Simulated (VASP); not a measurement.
# How long does r²SCAN take for Cu?

The system is a periodic cell of composition Cu. A relaxation of cell and atoms at the r²SCAN level (2 atoms, 18×18×10 k mesh) finished in 77 min in VASP, with 1 MPI rank on an AMD EPYC (Zen 5).

Starting cell: 2 atoms, edges of 2.563, 2.563 and 4.071 Å, angles of 90°, 90° and 120.9°, 11.47 Å³ per atom. Relaxation of cell and atoms, computed with VASP 6.6.1. Settings: plane waves to 600 eV with PAW (Cu); an 18×18×10 k mesh; no spin polarisation. r²SCAN took 77 min with 1 MPI rank on an AMD EPYC (Zen 5). Result: relaxed volume 11.50 Å³/atom, no gap.

The time of r²SCAN includes a first step with PBE, which took 90 s.

Another cell: 2 atoms, space group Cmcm, edges of 5.399, 5.399 and 4.343 Å, angles of 90°, 90° and 149.7°, 31.97 Å³ per atom. Single point with forces and stress, run with VASP 6.6.1. Settings: plane waves to 520 eV with PAW (Cu); an 8×8×5 k mesh; no spin polarisation. PBE took 1.9 min with 1 MPI rank on an AMD EPYC 7R13 (Zen 3). Result: no gap, pressure −9.4 GPa, largest force 0.976 eV/Å.

The forces show that the atoms are well away from equilibrium.

Each step of the r²SCAN run was launched with `mpirun -np 1 vasp_std > vasp.out`.

Each time is the wall time of a single run on a host shared with other jobs, which makes it rough. Results belong to these settings; their convergence is not shown here.
